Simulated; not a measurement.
# How long does r²SCAN take for ZrTa2C2?

The system is a crystal of composition ZrTa2C2. A run at the r²SCAN level (5 atoms, 12×12×12 k mesh) took 2.9 min, on 1 thread of an Arm Neoverse V2. Every run below took under five minutes.

Cell: 5 atoms, space group R-3m, edges of 7.890 Å, angles of 23.4°, 13.59 Å³ per atom. Single points with forces and stress, computed with an electronic-structure code. Settings: no spin polarisation. Hardware for each run: 1 thread of an Arm Neoverse V2.
- PBE (plane waves to 420 eV with PAW; 6×6×6 mesh): 3.2 s; no gap, pressure −0.3 GPa, largest force 0.046 eV/Å
- r²SCAN (plane waves to 500 eV with PAW; 12×12×12 mesh; also bands on a path, DOS, Bader charges, populations and fields on a grid): 2.9 min; no gap, pressure −1.6 GPa, largest force 0.074 eV/Å

No cost ratio is given, since the runs differ in settings.

The r²SCAN run was launched with `dft run input.yaml --threads 1 --pin off --max-ram 3072MiB --backend cpu --events-out ev --progress --plain --runs-dir out`.

Times are wall-clock times, each measured once on a shared host, where other jobs can slow it. The times of the program are those of a development build of December 2026. The results hold for the settings shown, and need not be converged.
